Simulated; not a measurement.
# Timings for C12H4AuF21S: PBE, PBE0 and more

C12H4AuF21S has 39 atoms, and is taken here with a charge of +1 and with spin multiplicity 2. A run at the PBE0-D4/def2-SVP level (532 basis functions) needed 12 s, on one NVIDIA H100 GPU and 2 threads of an AMD EPYC 7R13 (Zen 3).

Neighbour distances include: Au–S 2.28 Å, C–S 1.83 Å, C–F 1.34 to 1.37 Å, C–C 1.52 to 1.58 Å. Single points, run with an electronic-structure code. Settings: def2-SVP (532 functions); unrestricted; no search from other starts; density fitting; core potential. Each run used one NVIDIA H100 GPU and 2 threads of an AMD EPYC 7R13 (Zen 3).

| Method | Energy (hartree) | Wall time | Notes |
| --- | --- | --- | --- |
| PBE-D4 | −3085.36970 | 13 s | started from an earlier run |
| PBE0-D4 | −3085.33349 | 12 s |  |
| ωB97X-V | −3087.05309 | 20 s | started from an earlier run |

No ratio to PBE-D4 is drawn for PBE0-D4 or ωB97X-V, because of different settings or a start from an earlier run.

The PBE0-D4 run was launched with `dft run in.yaml --threads 2 --pin off --events-out ev --progress --plain --max-ram 32768MiB --backend cuda --devices 0, --max-vram 18GiB`.

Times are wall-clock times, each measured once on a host shared with other jobs, which makes it rough. Other jobs may have used the GPU too. The program was a development build of December 2026, and later builds may differ in speed. Results belong to these settings; their convergence is not shown here.
